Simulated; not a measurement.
# The cost of calculations on CH3BGaO

CH3BGaO has 7 atoms, and is taken here with a charge of +1 and with spin multiplicity 1. A run at the r²SCAN-D4/def2-SVP level (89 basis functions) finished in 1.2 s, on 2 threads of an Arm Neoverse V2. Every run below took under ten seconds.

Neighbour distances include: Ga–O 2.18 Å, C–O 1.49 Å, B–O 1.34 Å, B–C 1.51 Å. Single points, run with an electronic-structure code. Hardware for each run: 2 threads of an Arm Neoverse V2.

| Method | Basis | Energy (hartree) | Wall time | Notes |
| --- | --- | --- | --- | --- |
| r²SCAN-D4 | def2-SVP (89 functions) | −2064.14113 | 1.2 s | no search from other starts |
| HF | STO-3G (36 functions) | −2038.04010 | 0.52 s |  |

No ratio is drawn from the two times, since the runs differ in settings.

The r²SCAN-D4/def2-SVP run was launched with `dft run input.yaml --threads 2 --pin off --max-ram 4350MiB --events-out events.jsonl --progress --plain --runs-dir runs`.

Each time is the wall time of a single run on a shared host, where other jobs can slow it. The times of the program are those of a development build of December 2026. Unless noted, its times include a search for a lower state from other starts. The results hold for the settings shown, and need not be converged.
